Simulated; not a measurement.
How long does CCSD(T) take for C5H9BSi?

C5H9BSi (SMILES BC1=CC([SiH3])=CC1) has 16 atoms, and is taken here as neutral and with spin multiplicity 1. A run at the CCSD(T)/def2-SVP level (147 basis functions) took 2.0 min, on 2 threads of an AMD EPYC (Zen 3). Every run below took under five minutes.

Neighbour distances include: Si–C 1.88 Å, C–C 1.38 to 1.51 Å, B–C 1.53 Å, Si–H 1.50 to 1.51 Å. Single points, run with an electronic-structure code. Each one ran with 2 threads of an AMD EPYC (Zen 3).

Method   Basis                       Energy (hartree)  Correlation energy (hartree)  Wall time  Notes
MP2      def2-TZVPP (354 functions)  −509.26018        −1.02382                      57 s       11 frozen orbitals
CCSD(T)  def2-SVP (147 functions)    −508.84883        −0.94989                      2.0 min    11 frozen orbitals

No ratio is drawn from the two times, since the runs differ in settings.

Another geometry was used too. Neighbour distances include: Si–C 1.88 Å, C–C 1.35 to 1.51 Å, B–C 1.52 Å, Si–H 1.46 to 1.47 Å. Single point, computed with an electronic-structure code. Settings: def2-SVP (147 functions); no search from other starts. r²SCAN-D4 took 8.4 s on 2 threads of an AMD EPYC (Zen 3). Result: energy −509.81799 hartree, HOMO–LUMO gap 3.47 eV.

The CCSD(T)/def2-SVP run was launched with:
    dft run input.yaml --threads 2 --pin off --max-ram 5220MiB --events-out events.jsonl --progress --plain --runs-dir runs

Each time is the wall time of a single run on a host shared with other jobs, which makes it rough. The times of the program are those of a development build of December 2026. Unless noted, its times include a search for a lower state from other starts. The results hold for the settings shown, and need not be converged.
